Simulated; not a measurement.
# What PBE and CCSD(T) cost for CHNTe

CHNTe (SMILES C1=N[Te]1) has 4 atoms, and is taken here as neutral and with spin multiplicity 1. A run at the CCSD(T)/def2-TZVPP level (126 basis functions) finished in 15 s, on 2 threads of an Arm Neoverse V2.

Neighbour distances: N–Te 2.25 Å, C–Te 2.12 Å, C–N 1.22 Å, C–H 1.09 Å. Single points, computed with an electronic-structure code. Settings: def2-TZVPP (126 functions); core potential. Each run used 2 threads of an Arm Neoverse V2.
- PBE-D4: 0.90 s; energy −361.34094 hartree
- r²SCAN-D4: 1.9 s; energy −361.50142 hartree
- B3LYP-D4: 1.1 s; energy −361.54404 hartree
- PBE0-D4: 1.1 s; energy −361.34963 hartree, HOMO–LUMO gap 3.66 eV
- ωB97M-V: 4.1 s; energy −361.39016 hartree
- CCSD(T) (6 frozen orbitals): 15 s; energy −360.68179 hartree, correlation energy −0.82597 hartree

At the same numerical settings on the same kind of machine, ωB97M-V took about 2.1 times as long as r²SCAN-D4, and CCSD(T) about 7.4 times.

The CCSD(T) run was launched with `dft run in.yaml --threads 2 --pin off --events-out ev --progress --plain --max-ram 4352MiB`.

Each time is the wall time of a single run on a shared host, where other jobs can slow it. The program was a development build of December 2026, and later builds may differ in speed. Unless noted, its times include a search for a lower state from other starts. Results belong to these settings; their convergence is not shown here.
